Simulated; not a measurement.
Timings for Zr32CO63: PBE, HSE06 and more

The system is a supercell of composition Zr32CO63. A run at the HSE06 level (96 atoms, 1×1×1 k mesh) needed 10 min, on 8 threads of an Arm Neoverse V1, building on an earlier run.

Cell: 96 atoms, edges of 10.379, 10.483 and 10.758 Å, angles of 90°, 99.7° and 90°, 12.02 Å³ per atom. Single points with forces, run with an electronic-structure code. Settings: a 1×1×1 k mesh; spin-polarised; total moment held. Each one ran with 8 threads of an Arm Neoverse V1.

Method  Basis                         Gap (eV)  Largest force (eV/Å)  Net moment (μB)  Wall time  Notes
PBE     PAW (an earlier set), 420 eV  1.12      0.022                 2.00             14 s       started from an earlier run
r²SCAN  PAW (an earlier set), 500 eV  1.65      0.152                 2.00             57 s
HSE06   PAW (an earlier set), 420 eV  2.57      0.256                 2.00             10 min     started from an earlier run; also populations, field gradients and analysis of states

No ratio to PBE is drawn for r²SCAN or HSE06, since the runs differ in settings. From PBE to HSE06 the gap goes from 1.12 to 2.57 eV.

The HSE06 run was launched with:
    dft run input.yaml --threads 8 --pin off --max-ram 19783MiB --backend cpu --events-out ev --progress --plain --runs-dir out

Each time is the wall time of a single run on a shared host, where other jobs can slow it. The times of the program are those of a development build of December 2026. With spin, its times can include a search for a lower state. Gaps lie between the cell's highest filled and lowest empty level on the k mesh. Results belong to these settings; their convergence is not shown here.
